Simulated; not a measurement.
# How long does PBE0 take for C8H11BF4S?

C8H11BF4S (SMILES C[S+](C)c1ccccc1.F[B-](F)(F)F) has 25 atoms, and is taken here as neutral and with spin multiplicity 3, which need not be its ground state. A run at the PBE0-D4/def2-SVP level (255 basis functions) finished in 34 s, on 4 threads of an Arm Neoverse V1. Every run below took under a minute.

Neighbour distances: C–S 1.80 to 1.82 Å, B–F 1.38 to 1.46 Å, C–C 1.40 to 1.41 Å, C–H 1.10 to 1.11 Å. No bond of normal length joins C8H11S and BF4, which come within 2.12 Å. Single points, computed with an electronic-structure code. Settings: def2-SVP (255 functions); unrestricted; no search from other starts. Each run used 4 threads of an Arm Neoverse V1.
- PBE-D4 (started from an earlier run): 39 s; energy −1132.27137 hartree
- PBE0-D4: 34 s; energy −1132.34872 hartree

No ratio is drawn from the two times, since the runs differ in settings.

The PBE0-D4 run was launched with `dft run in.yaml --threads 4 --pin off --events-out ev --progress --plain --max-ram 6963MiB`.

Each time is the wall time of a single run on a host shared with other jobs, which makes it rough. The program was a development build of December 2026, and later builds may differ in speed. Results belong to these settings; their convergence is not shown here.
